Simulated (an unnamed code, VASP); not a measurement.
# The cost of calculations on TiSi

The system is a crystal of composition TiSi. A run at the HSE06 level (2 atoms, 6×6×6 k mesh) finished in 12 min in VASP, with 4 MPI ranks on an Intel Xeon Platinum 8375C (Ice Lake).

Cell: 2 atoms, space group F-43m, edges of 4.044 Å, angles of 60°, 23.39 Å³ per atom. Single points with populations, run with VASP 6.6.1. Settings: spin-polarised.
- PBEsol (plane waves to 500 eV with PAW (Si, Ti_sv); 12×12×12 mesh): 2.7 min with 1 MPI rank on an AMD EPYC (Zen 3); gap 0.04 eV, pressure 0.1 GPa
- r²SCAN (plane waves to 550 eV with PAW (Si, Ti_sv); 12×12×12 mesh): 8.3 min with 1 MPI rank on an AMD EPYC (Zen 4); gap 0.30 eV, pressure 2.8 GPa
- HSE06 (plane waves to 400 eV with PAW (Si, Ti_sv); 6×6×6 mesh): 12 min with 4 MPI ranks on an Intel Xeon Platinum 8375C (Ice Lake); gap 0.55 eV, pressure 1.8 GPa

No ratio to PBEsol is drawn for r²SCAN or HSE06, since the runs differ in hardware and settings. The times of r²SCAN and HSE06 include a first step with PBE, which took 2.2 min and 8.5 s.

Starting cell: 2 atoms, space group F-43m, edges of 3.795 Å, angles of 60°, 19.32 Å³ per atom. Relaxations of cell and atoms, run with the unnamed code. Settings: a 6×6×6 k mesh; no spin polarisation. Each one ran with 1 thread of an Intel Xeon Platinum 8259CL (Cascade Lake).
- PBE (plane waves to 420 eV with PAW): relaxed volume 24.13 Å³/atom, gap 0.15 eV
- r²SCAN (plane waves to 500 eV with PAW): relaxed volume 24.26 Å³/atom, gap 0.34 eV

Each step of the HSE06 run was launched with `mpirun -np 4 vasp_std > vasp.out`.

Each time is the wall time of a single run on a host shared with other jobs, which makes it rough. Gaps are read on the k mesh, which can miss the band edges. The results hold for the settings shown, and need not be converged.
